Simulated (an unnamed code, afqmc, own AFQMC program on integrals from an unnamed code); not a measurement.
# The cost of calculations on CHGe

CHGe has 3 atoms, and is taken here with a charge of −1 and with spin multiplicity 1. A run at the CCSDT(Q)/aug-cc-pVTZ level (128 basis functions) needed 14 s in the unnamed code, on one NVIDIA H100 GPU and 1 thread of an AMD EPYC 7R13 (Zen 3).

Neighbour distances: Ge–C 1.78 Å, Ge–H 1.54 Å. Single points, computed with the unnamed code.

| Method | Basis | Energy (hartree) | Correlation energy (hartree) | Wall time | Hardware | Notes |
| --- | --- | --- | --- | --- | --- | --- |
| PBE | aug-cc-pVTZ (128 functions) | −2115.26031 | – | 2.6 s | 1 thread, AMD EPYC 7R13 (Zen 3) | unrestricted |
| r²SCAN | aug-cc-pVTZ (128 functions) | −2115.58373 | – | 14 s | 1 thread, AMD EPYC 7R13 (Zen 3) | unrestricted |
| HF | aug-cc-pVTZ (128 functions) | −2113.69776 | – | 3.9 s | 1 × NVIDIA H100 + 1 thread, AMD EPYC 7R13 (Zen 3) | unrestricted |
| B3LYP | aug-cc-pVTZ (128 functions) | −2115.66575 | – | 8.0 s | 1 thread, AMD EPYC 7R13 (Zen 3) | unrestricted |
| PBE0 | aug-cc-pVTZ (128 functions) | −2115.29722 | – | 9.5 s | 1 thread, AMD EPYC 7R13 (Zen 3) | unrestricted |
| ωB97M-V | aug-cc-pVTZ (128 functions) | −2115.47336 | – | 31 s | 1 thread, AMD EPYC 7R13 (Zen 3) | unrestricted |
| B2PLYP | aug-cc-pVTZ (128 functions) | −2115.16799 | – | 15 s | 1 thread, AMD EPYC 7R13 (Zen 3) | 15 frozen orbitals; unrestricted |
| CCSD(T) | def2-TZVPPD (108 functions) | −2113.96274 | −0.33988 | 12 s | 1 × NVIDIA H100 + 1 thread, AMD EPYC 7R13 (Zen 3) | 15 frozen orbitals |
| CCSD(T) | def2-QZVPPD (191 functions) | −2114.02199 | −0.35136 | 7.5 s | 1 × NVIDIA H100 + 1 thread, AMD EPYC 7R13 (Zen 3) | 15 frozen orbitals |
| CCSDT(Q) | aug-cc-pVTZ (128 functions) | −2114.01322 | −0.34592 | 14 s | 1 × NVIDIA H100 + 1 thread, AMD EPYC 7R13 (Zen 3) | 15 frozen orbitals |

No ratio to PBE/aug-cc-pVTZ is drawn for the higher levels, because of different hardware or settings or searches for a lower state. The highest filled level lies above zero in at least one run, where the extra charge is then held only by the finite basis. ⟨S²⟩ of the unrestricted determinant reaches 1.37, against 0.00 for a pure spin state.

The geometry is the same as above. Single point, computed with afqmc (an in-house AFQMC program). Settings: aug-cc-pVTZ (128 functions); 10 correlated electrons; integrals made beforehand; AFQMC/HF (phaseless, with the HF trial state; statistical error 1.17 millihartree). Result: energy −2114.00207 hartree.

The CCSDT(Q)/aug-cc-pVTZ run was launched with `dft run in.yaml --threads 1 --pin off --events-out ev --progress --plain --max-ram 24576MiB --backend cuda --devices 0, --max-vram 18GiB`.

Each time is the wall time of a single run on a host shared with other jobs, which makes it rough. Other jobs may have used the GPU too. The unnamed code was a development build of December 2026, and later builds may differ in speed. Unless noted, its times include a search for a lower state from other starts. The results hold for the settings shown, and need not be converged.
